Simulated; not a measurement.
# C7H8S at 3 levels of theory: results, times and hardware

C7H8S (SMILES C=CC1=CC=C(S)C1) has 16 atoms, and is taken here as neutral and with spin multiplicity 1. A run at the CCSD(T)/def2-SVP level (156 basis functions) needed 2.2 min, on 2 threads of an Intel Xeon at 2.5 GHz (Skylake/Cascade Lake). Every run below took under five minutes.

Neighbour distances: C–S 1.75 Å, C–C 1.36 to 1.51 Å, S–H 1.36 Å, C–H 1.10 to 1.11 Å. Single points, run with an electronic-structure code. Each one ran with 2 threads of an Intel Xeon at 2.5 GHz (Skylake/Cascade Lake).

| Method | Basis | Energy (hartree) | Correlation energy (hartree) | Wall time | Notes |
| --- | --- | --- | --- | --- | --- |
| MP2 | def2-TZVPP (371 functions) | −668.61348 | −1.29988 | 84 s | 12 frozen orbitals |
| CCSD(T) | def2-SVP (156 functions) | −668.05789 | −1.17515 | 2.2 min | 12 frozen orbitals |

No ratio is drawn from the two times, since the runs differ in settings.

Another geometry was used too. Neighbour distances: C–S 1.75 Å, C–C 1.33 to 1.50 Å, S–H 1.33 Å, C–H 1.08 to 1.09 Å. Single point, computed with an electronic-structure code. Settings: def2-SVP (156 functions); no search from other starts. r²SCAN-D4 took 9.0 s on 2 threads of an Intel Xeon at 2.5 GHz (Skylake/Cascade Lake). Result: energy −669.19125 hartree, HOMO–LUMO gap 2.78 eV.

The CCSD(T)/def2-SVP run was launched with `dft run input.yaml --threads 2 --pin off --max-ram 5220MiB --events-out events.jsonl --progress --plain --runs-dir runs`.

Each time is the wall time of a single run on a shared host, where other jobs can slow it. The program was a development build of December 2026, and later builds may differ in speed. Unless noted, its times include a search for a lower state from other starts. The results hold for the settings shown, and need not be converged.
